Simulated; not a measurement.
# The cost of calculations on W4S6

W4S6 has 10 atoms, and is taken here with a charge of +1 and with spin multiplicity 2. A run at the PBE0-D4/def2-TZVP level (382 basis functions) needed 90 s, on 4 threads of an Arm Neoverse V1, building on an earlier run. Every run below took under five minutes.

Neighbour distances: W–W 2.32 to 2.99 Å, W–S 2.15 to 2.71 Å, S–S 2.11 Å. Single points, computed with an electronic-structure code. Settings: def2-TZVP (382 functions); unrestricted; no search from other starts; core potential; started from an earlier run. Hardware for each run: 4 threads of an Arm Neoverse V1.

| Method | Energy (hartree) | Wall time | Notes |
| --- | --- | --- | --- |
| PBE-D4 | −2656.98322 | 44 s | also forces |
| r²SCAN-D4 | −2657.75473 | 1.8 min |  |
| PBE0-D4 | −2656.89210 | 90 s |  |

No ratio to PBE-D4 is drawn for r²SCAN-D4 or PBE0-D4, since the runs differ in settings. ⟨S²⟩ of the unrestricted determinant reaches 0.96, against 0.75 for a pure spin state.

The PBE0-D4 run was launched with `dft run in.yaml --threads 4 --pin off --events-out ev --progress --plain --max-ram 6963MiB`.

Each time is the wall time of a single run on a host shared with other jobs, which makes it rough. The program was a development build of December 2026, and later builds may differ in speed. Results belong to these settings; their convergence is not shown here.
